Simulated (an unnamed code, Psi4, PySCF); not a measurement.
# The cost of calculations on InHClF

InHClF (SMILES [F][InH][Cl]) has 4 atoms, and is taken here as neutral and with spin multiplicity 1. A run at the CCSD(T)/def2-TZVPP level (137 basis functions) took 9.5 s in the unnamed code, on 2 threads of an Arm Neoverse V2.

Neighbour distances: In–Cl 2.30 Å, In–F 1.94 Å, In–H 1.69 Å. Single points, computed with the unnamed code. Settings: def2-TZVPP (137 functions); core potential. Each one ran with 2 threads of an Arm Neoverse V2.

| Method | Energy (hartree) | Correlation energy (hartree) | HOMO–LUMO gap (eV) | Wall time | Notes |
| --- | --- | --- | --- | --- | --- |
| PBE-D4 | −750.63127 | – | – | 1.3 s |  |
| r²SCAN-D4 | −750.91247 | – | – | 3.1 s |  |
| B3LYP-D4 | −750.99826 | – | – | 1.9 s |  |
| PBE0-D4 | −750.66478 | – | 7.24 | 1.9 s |  |
| ωB97M-V | −750.81100 | – | – | 6.0 s |  |
| CCSD(T) | −749.62501 | −0.75809 | – | 9.5 s | 10 frozen orbitals |

With matching settings and hardware, r²SCAN-D4 took about 2.4 times as long as PBE-D4, ωB97M-V about 4.6 times and CCSD(T) about 7.3 times.

Neighbour distances: In–Cl 2.30 Å, In–F 1.94 Å, In–H 1.69 Å. Single points, computed with PySCF 2.14.0. Hardware for each run: 1 thread of an Intel Xeon at 2.5 GHz (Skylake/Cascade Lake).

| Method | Basis | Energy (hartree) | Correlation energy (hartree) | HOMO–LUMO gap (eV) | Dipole (D) | Notes |
| --- | --- | --- | --- | --- | --- | --- |
| B3LYP | def2-TZVP (124 functions) | −750.99388 | – | 6.65 | 3.00 | core potential; also forces |
| MP2 | def2-TZVP (124 functions) | −749.58057 | −0.71386 | – | – | 10 frozen orbitals; core potential; also forces |
| CCSD | 3-21G (55 functions) | −6271.81639 | −0.21394 | – | – | 24 frozen orbitals |

The geometry is the same as just above. Single points, computed with Psi4 1.11.

| Method | Basis | Energy (hartree) | Correlation energy (hartree) | HOMO–LUMO gap (eV) | Dipole (D) | Hardware | Notes |
| --- | --- | --- | --- | --- | --- | --- | --- |
| B3LYP | def2-TZVP (124 functions) | −750.99389 | – | 6.65 | 3.00 | 1 thread, Intel Xeon Platinum 8375C (Ice Lake) | core potential; also forces |
| MP2 | def2-TZVP (124 functions) | −749.58057 | −0.71386 | – | – | 1 thread, Intel Xeon 6975P-C (Granite Rapids) | 10 frozen orbitals; core potential |
| CCSD | 3-21G (55 functions) | −6271.81639 | −0.21394 | – | – | 1 thread, Intel Xeon 6975P-C (Granite Rapids) | 24 frozen orbitals |

No ratio to B3LYP/def2-TZVP is drawn for MP2/def2-TZVP or CCSD/3-21G, since the runs differ in hardware and settings. A busy host probably lengthened the run of CCSD/3-21G.

The CCSD(T)/def2-TZVPP run was launched with `dft run in.yaml --threads 2 --pin off --events-out ev --progress --plain --max-ram 4352MiB`.

Each time is the wall time of a single run on a shared host, where other jobs can slow it. The unnamed code was a development build of December 2026, and later builds may differ in speed. Unless noted, its times include a search for a lower state from other starts. The results hold for the settings shown, and need not be converged.
